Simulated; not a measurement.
# KNbO3: results and run times by method

The system is a periodic cell of composition KNbO3. A run at the HSE06 level (40 atoms, 1×1×1 k mesh) needed 21 s, on one NVIDIA H100 GPU and 2 threads of an AMD EPYC 7R13 (Zen 3).

Cell: 40 atoms, space group Pm-3m, edges of 7.973 Å, angles of 90°, 12.67 Å³ per atom. Single points with forces, populations and analysis of states, run with an electronic-structure code. Settings: a 1×1×1 k mesh; no spin polarisation.
- r²SCAN (plane waves to 500 eV with PAW): 12 s on 2 threads of an AMD EPYC 7R13 (Zen 3); gap 1.57 eV
- HSE06 (plane waves to 420 eV with PAW): 21 s on one NVIDIA H100 GPU and 2 threads of an AMD EPYC 7R13 (Zen 3); gap 2.49 eV

No cost ratio is given, since the runs differ in hardware and settings.

The HSE06 run was launched with `dft run in.yaml --threads 2 --pin off --max-ram 30400MiB --runs-dir r --events-out ev --progress --plain --backend cuda --devices 0, --max-vram 18GiB`.

Times are wall-clock times, each measured once on a shared host, where other jobs can slow it. Other jobs may have used the GPU too. The times of the program are those of a development build of December 2026. Gaps are read on the k mesh, which can miss the band edges. The 1×1×1 mesh is coarse, and a denser one would cost more. Results belong to these settings; their convergence is not shown here.
